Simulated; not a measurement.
# How long does PBE0 take for C6H18S3Sn3?

C6H18S3Sn3 has 30 atoms, and is taken here with a charge of +1 and with spin multiplicity 2. A run at the PBE0-D4/def2-TZVP level (555 basis functions) finished in 34 s, on one NVIDIA H100 GPU and 2 threads of an AMD EPYC 7R13 (Zen 3). Every run below took under five minutes.

Neighbour distances: Sn–S 2.45 to 2.46 Å, Sn–C 2.17 Å, C–H 1.11 Å. Single points, run with an electronic-structure code. Settings: core potential. Each run used one NVIDIA H100 GPU and 2 threads of an AMD EPYC 7R13 (Zen 3).
- PBE-D4 (def2-TZVP, 555 functions; unrestricted; no search from other starts; density fitting; started from an earlier run): 26 s; energy −2076.19030 hartree
- B97M-V (def2-TZVP, 555 functions; unrestricted; no search from other starts; density fitting; started from an earlier run): 36 s; energy −2076.71513 hartree
- B3LYP-D3(BJ)-ATM (def2-SVP, 306 functions; restricted open-shell; also forces): 76 s; energy −2076.63402 hartree
- PBE0-D4 (def2-TZVP, 555 functions; unrestricted; no search from other starts; density fitting): 34 s; energy −2076.34109 hartree

No ratio to PBE-D4/def2-TZVP is drawn for B97M-V/def2-TZVP, B3LYP-D3(BJ)-ATM/def2-SVP or PBE0-D4/def2-TZVP, because of different settings or a start from an earlier run.

The PBE0-D4/def2-TZVP run was launched with `dft run in.yaml --threads 2 --pin off --events-out ev --progress --plain --max-ram 32768MiB --backend cuda --devices 0, --max-vram 18GiB`.

Each time is the wall time of a single run on a host shared with other jobs, which makes it rough. Other jobs may have used the GPU too. The program was a development build of December 2026, and later builds may differ in speed. Unless noted, its times include a search for a lower state from other starts. The results hold for the settings shown, and need not be converged.
